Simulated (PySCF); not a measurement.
# C2H11NOSi2 at 2 levels of theory: results, times and hardware

C2H11NOSi2 (SMILES CN[SiH2]C[SiH2]O) has 17 atoms, and is taken here as neutral and with spin multiplicity 1. An NMR calculation at the HSE06/aug-cc-pVDZ level (245 basis functions) took 31 s in PySCF, on 1 thread of an AMD EPYC 9R14 (Zen 4).

Neighbour distances include: Si–O 1.62 Å, Si–N 1.74 Å, Si–C 1.89 to 1.91 Å, C–N 1.45 Å. NMR calculations, run with PySCF 2.14.0 (with in-house routines). Settings: density fitting. Each one ran with 1 thread of an AMD EPYC 9R14 (Zen 4).

| Method | Basis | Mean C shielding (ppm) | Mean H shielding (ppm) | HOMO–LUMO gap (eV) | Wall time | Notes |
| --- | --- | --- | --- | --- | --- | --- |
| HSE06 | aug-cc-pVDZ (245 functions) | 184.5 | 28.58 | 6.16 | 31 s | continuum solvent, water; also field gradients |
| PBE0 | 3-21G (84 functions) | 197.2 | 30.32 | 7.97 | 3.4 s |  |

No cost ratio is given, since the runs differ in settings.

Each time is the wall time of a single run on a shared host, where other jobs can slow it. Results belong to these settings; their convergence is not shown here.
